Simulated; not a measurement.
# What LDA and CCSD(T) cost for C2H4Cl2Si

C2H4Cl2Si (SMILES C=C[SiH](Cl)Cl) has 9 atoms, and is taken here as neutral and with spin multiplicity 1. A run at the CCSD(T)/def2-TZVPP level (244 basis functions) finished in 29 s, on 4 threads of an AMD EPYC 9R45 (Zen 5). Every run below took under a minute.

Neighbour distances include: Si–Cl 2.05 Å, Si–C 1.84 Å, C–C 1.33 Å, Si–H 1.48 Å. Single points, run with an electronic-structure code. Hardware for each run: 4 threads of an AMD EPYC 9R45 (Zen 5).

| Method | Basis | Energy (hartree) | Correlation energy (hartree) | HOMO–LUMO gap (eV) | Dipole (D) | Wall time | Notes |
| --- | --- | --- | --- | --- | --- | --- | --- |
| LDA | def2-TZVPP (244 functions) | −1283.79151 | – | 5.22 | – | 0.50 s |  |
| revPBE-D4 | def2-TZVPP (244 functions) | −1288.43585 | – | 5.32 | – | 0.70 s |  |
| B97M-V | def2-TZVPP (244 functions) | −1288.35942 | – | 5.81 | – | 2.5 s |  |
| r²SCAN-D4 | def2-TZVPP (244 functions) | −1288.53435 | – | 5.74 | 2.19 | 1.5 s | also forces |
| HSE06-D4 | def2-TZVPP (244 functions) | −1288.12516 | – | 6.68 | – | 1.2 s |  |
| LC-ωPBE | def2-TZVPP (244 functions) | −1288.26631 | – | 12.55 | – | 0.95 s |  |
| PBE0-D4 | def2-TZVPP (244 functions) | −1288.15223 | – | 7.46 | – | 1.1 s |  |
| PBE-QIDH | def2-TZVPP (244 functions) | −1287.88258 | – | – | – | 1.8 s | 17 frozen orbitals |
| MP2 | def2-QZVPP (444 functions) | −1287.08181 | −0.88482 | – | – | 6.0 s | 17 frozen orbitals |
| RPA@PBE | def2-TZVPP (244 functions) | −1287.46383 | −1.36291 | – | – | 1.6 s | 17 frozen orbitals |
| CCSD(T) | def2-TZVPP (244 functions) | −1287.07015 | −0.91118 | – | – | 29 s | 17 frozen orbitals |

With matching settings and hardware, PBE-QIDH/def2-TZVPP took about 0.72 times as long as B97M-V/def2-TZVPP, RPA@PBE/def2-TZVPP about 0.62 times and CCSD(T)/def2-TZVPP about 12 times. A ratio under one can come from fewer iterations or a quieter host. No ratio to B97M-V/def2-TZVPP is drawn for LC-ωPBE/def2-TZVPP or MP2/def2-QZVPP, because of different settings or a very short run.

The CCSD(T)/def2-TZVPP run was launched with `dft run in.yaml --threads 4 --pin off --events-out ev --progress --plain --max-ram 10444MiB`.

Times are wall-clock times, each measured once on a shared host, where other jobs can slow it. The program was a development build of December 2026, and later builds may differ in speed. Unless noted, its times include a search for a lower state from other starts. Results belong to these settings; their convergence is not shown here.
